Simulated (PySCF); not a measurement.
# C3H12Al2O2: results and run times by method

C3H12Al2O2 has 19 atoms, and is taken here as neutral and with spin multiplicity 1. An NMR calculation at the PBE0/pcSseg-1 level (193 basis functions) finished in 51 s in PySCF, on 1 thread of an Arm Neoverse N1.

Neighbour distances include: Al–Al 2.85 Å, Al–O 1.86 to 1.87 Å, Al–C 1.95 Å, C–O 1.41 Å. TDDFT calculation with polarisability, computed with PySCF 2.14.0 (with in-house routines). Settings: def2-SVPD (250 functions); density fitting; continuum solvent, chloroform. CAM-B3LYP (6 singlets) took 1.7 min on 1 thread of an Arm Neoverse N1. Result: lowest singlet excitation 6.55 eV, HOMO–LUMO gap 9.60 eV.

The geometry is the same as above. NMR calculation, run with PySCF 2.14.0 (with in-house routines). Settings: pcSseg-1 (193 functions); density fitting; continuum solvent, tetrahydrofuran. PBE0 took 51 s on 1 thread of an Arm Neoverse N1. Result: mean C shielding 154.6 ppm, mean H shielding 28.57 ppm, HOMO–LUMO gap 7.58 eV.

Times are wall-clock times, each measured once on a shared host, where other jobs can slow it. The results hold for the settings shown, and need not be converged.
